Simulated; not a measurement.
# What r²SCAN and CCSD(T) cost for CH4BeOS

CH4BeOS (SMILES C[S][Be][OH]) has 8 atoms, and is taken here as neutral and with spin multiplicity 1. A run at the CCSD(T)/def2-TZVP level (142 basis functions) took 36 s, on 1 thread of an Arm Neoverse V1. Every run below took under a minute.

Neighbour distances include: C–S 1.83 Å, Be–S 1.90 Å, Be–O 1.41 Å, O–H 0.95 Å. Single points, computed with an electronic-structure code. Hardware for each run: 1 thread of an Arm Neoverse V1.
- PBE0 (def2-TZVPD, 181 functions; also forces): 6.6 s; energy −528.54076 hartree, HOMO–LUMO gap 6.43 eV, dipole 1.95 D
- CCSD(T) (def2-TZVP, 142 functions; 7 frozen orbitals): 36 s; energy −528.10086 hartree, correlation energy −0.71133 hartree

No cost ratio is given, since the runs differ in settings.

Another geometry was used too. Neighbour distances include: C–S 1.83 Å, Be–S 1.93 Å, Be–O 1.37 Å, O–H 0.94 Å. Single point, run with an electronic-structure code. Settings: def2-SVP (75 functions); no search from other starts. r²SCAN-D4 took 2.0 s on 1 thread of an Arm Neoverse V1. Result: energy −528.43719 hartree.

The CCSD(T)/def2-TZVP run was launched with `dft run input.yaml --threads 1 --pin off --max-ram 2610MiB --events-out events.jsonl --progress --plain --runs-dir runs`.

Each time is the wall time of a single run on a host shared with other jobs, which makes it rough. The program was a development build of December 2026, and later builds may differ in speed. Unless noted, its times include a search for a lower state from other starts. The results hold for the settings shown, and need not be converged.
